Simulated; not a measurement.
What r²SCAN and CCSD(T) cost for C3H7BrO2Si

C3H7BrO2Si (SMILES C[Si]1(Br)OCCO1) has 14 atoms, and is taken here as neutral and with spin multiplicity 1. A run at the CCSD(T)/def2-SVP level (155 basis functions) took 43 s, on 4 threads of an Arm Neoverse V2. Every run below took under a minute.

Neighbour distances include: Si–Br 2.24 Å, Si–O 1.69 Å, Si–C 1.86 Å, C–O 1.43 Å. Single points, computed with an electronic-structure code. Each run used 4 threads of an Arm Neoverse V2.

Method   Basis                       Energy (hartree)  Correlation energy (hartree)  HOMO–LUMO gap (eV)  Dipole (D)  Wall time  Notes
PBE0     def2-SVPD (227 functions)   −3131.46391       –                             8.19                2.10        6.6 s      also forces
MP2      def2-TZVPP (343 functions)  −3130.38999       −1.36719                      –                   –           9.3 s      19 frozen orbitals
CCSD(T)  def2-SVP (155 functions)    −3129.46054       −1.18307                      –                   –           43 s       19 frozen orbitals

No ratio to PBE0/def2-SVPD is drawn for MP2/def2-TZVPP or CCSD(T)/def2-SVP, since the runs differ in settings.

Another geometry was used too. Neighbour distances include: Si–Br 2.20 Å, Si–O 1.63 Å, Si–C 1.88 Å, C–O 1.40 Å. Single point, run with an electronic-structure code. Settings: def2-SVP (155 functions); no search from other starts. r²SCAN-D4 took 2.3 s on 4 threads of an Arm Neoverse V2. Result: energy −3131.97525 hartree.

The CCSD(T)/def2-SVP run was launched with:
    dft run input.yaml --threads 4 --pin off --max-ram 7830MiB --events-out events.jsonl --progress --plain --runs-dir runs

Each time is the wall time of a single run on a shared host, where other jobs can slow it. The times of the program are those of a development build of December 2026. Unless noted, its times include a search for a lower state from other starts. The results hold for the settings shown, and need not be converged.
